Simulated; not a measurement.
C2H8O3SSi2 at 2 levels of theory: results, times and hardware

C2H8O3SSi2 (SMILES CC1O[SiH2]O[SiH](S)O1) has 16 atoms, and is taken here as neutral and with spin multiplicity 3, which need not be its ground state. A run at the PBE0/def2-SVPD level (248 basis functions) finished in 32 s, on 4 threads of an Arm Neoverse V1. Every run below took under a minute.

Neighbour distances include: Si–S 2.14 Å, Si–O 1.66 to 1.67 Å, C–O 1.40 to 1.41 Å, C–C 1.51 Å. Single point, computed with an electronic-structure code. Settings: def2-SVPD (248 functions); unrestricted. PBE0 took 32 s on 4 threads of an Arm Neoverse V1. Result: energy −1282.63678 hartree.

Another geometry was used too. Neighbour distances include: Si–S 2.13 Å, Si–O 1.62 to 1.64 Å, C–O 1.39 Å, C–C 1.52 Å. Single point, run with an electronic-structure code. Settings: def2-SVP (164 functions); unrestricted; no search from other starts. r²SCAN-D4 took 7.8 s on 4 threads of an Arm Neoverse V1. Result: energy −1283.06913 hartree.

The PBE0/def2-SVPD run was launched with:
    dft run input.yaml --threads 4 --pin off --max-ram 7830MiB --events-out events.jsonl --progress --plain --runs-dir runs

Each time is the wall time of a single run on a host shared with other jobs, which makes it rough. The program was a development build of December 2026, and later builds may differ in speed. Unless noted, its times include a search for a lower state from other starts. The results hold for the settings shown, and need not be converged.
